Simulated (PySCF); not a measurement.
# C3LuN3: results and run times by method

C3LuN3 has 7 atoms, and is taken here as neutral and with spin multiplicity 1. A run at the CAM-B3LYP level (117 basis functions) finished in 9.5 s in PySCF, on 2 threads of an Intel Xeon Platinum 8375C (Ice Lake), building on an earlier run. Every run below took under a minute.

Neighbour distances: Lu–N 2.15 Å, C–N 1.20 Å. Single points with forces, run with PySCF 2.14.0. Settings: Lu lcecp-1-SVP with ECP60, N def2-SVP, C def2-SVP (117 functions); density fitting; 14 f electrons in the core, outside the multiplicity; started from an earlier run. Each run used 2 threads of an Intel Xeon Platinum 8375C (Ice Lake).
- revPBE: 7.7 s; energy −318.32775 hartree, HOMO–LUMO gap 3.02 eV
- TPSS: 11 s; energy −318.41528 hartree, HOMO–LUMO gap 3.42 eV
- HF: 3.7 s; energy −316.39141 hartree, HOMO–LUMO gap 12.38 eV
- CAM-B3LYP: 9.5 s; energy −318.21108 hartree, HOMO–LUMO gap 7.74 eV

No ratio to revPBE is drawn for TPSS or CAM-B3LYP, because of a start from an earlier run.

The CAM-B3LYP run was launched with `OMP_NUM_THREADS=2 python run.py`.

Each time is the wall time of a single run on a host shared with other jobs, which makes it rough. Results belong to these settings; their convergence is not shown here.
